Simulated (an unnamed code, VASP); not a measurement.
# What r²SCAN cost for LiPdF3

The system is a crystal of composition LiPdF3. A relaxation of cell and atoms at the r²SCAN+rVV10 level (10 atoms, 8×8×4 k mesh) finished in 2.7 min in the unnamed code, on 4 threads of an Arm Neoverse V1.

Starting cell: 10 atoms, space group Cmcm, edges of 4.881, 4.881 and 9.131 Å, angles of 90°, 90° and 138.9°, 14.29 Å³ per atom. Relaxation of cell and atoms, computed with the unnamed code. Settings: plane waves to 500 eV with PAW; an 8×8×4 k mesh; no spin polarisation. r²SCAN+rVV10 took 2.7 min on 4 threads of an Arm Neoverse V1. Result: relaxed volume 12.63 Å³/atom, no gap.

The cell is the same as at the start above. Single point with forces and stress, computed with VASP 6.6.1. Settings: plane waves to 520 eV with PAW (F, Li_sv, Pd); an 8×8×4 k mesh; no spin polarisation; PBEsol. Result: no gap, largest force 0.020 eV/Å.

The r²SCAN+rVV10 run was launched with `dft run input.yaml --threads 4 --pin off --max-ram 4608MiB --backend cpu --events-out ev --progress --plain --runs-dir out`.

Times are wall-clock times, each measured once on a shared host, where other jobs can slow it. The unnamed code was a development build of December 2026, and later builds may differ in speed. The results hold for the settings shown, and need not be converged.
